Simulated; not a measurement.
# Timings for CH5AlFSi: HF and r²SCAN

CH5AlFSi has 9 atoms, and is taken here as neutral and with spin multiplicity 2. A run at the r²SCAN-D4/def2-SVP level (89 basis functions) finished in 3.3 s, on 2 threads of an Arm Neoverse V2. Every run below took under ten seconds.

Neighbour distances include: Al–Si 2.65 Å, Al–F 1.66 Å, Si–C 1.86 Å, Al–C 2.10 Å. Single points, run with an electronic-structure code. Settings: unrestricted. Each run used 2 threads of an Arm Neoverse V2.

| Method | Basis | Energy (hartree) | Wall time | Notes |
| --- | --- | --- | --- | --- |
| r²SCAN-D4 | def2-SVP (89 functions) | −672.47432 | 3.3 s | no search from other starts |
| HF | STO-3G (33 functions) | −662.88884 | 0.18 s |  |

No cost ratio is given, since the runs differ in settings.

The r²SCAN-D4/def2-SVP run was launched with `dft run input.yaml --threads 2 --pin off --max-ram 4350MiB --events-out events.jsonl --progress --plain --runs-dir runs`.

Times are wall-clock times, each measured once on a shared host, where other jobs can slow it. The times of the program are those of a development build of December 2026. Unless noted, its times include a search for a lower state from other starts. Results belong to these settings; their convergence is not shown here.
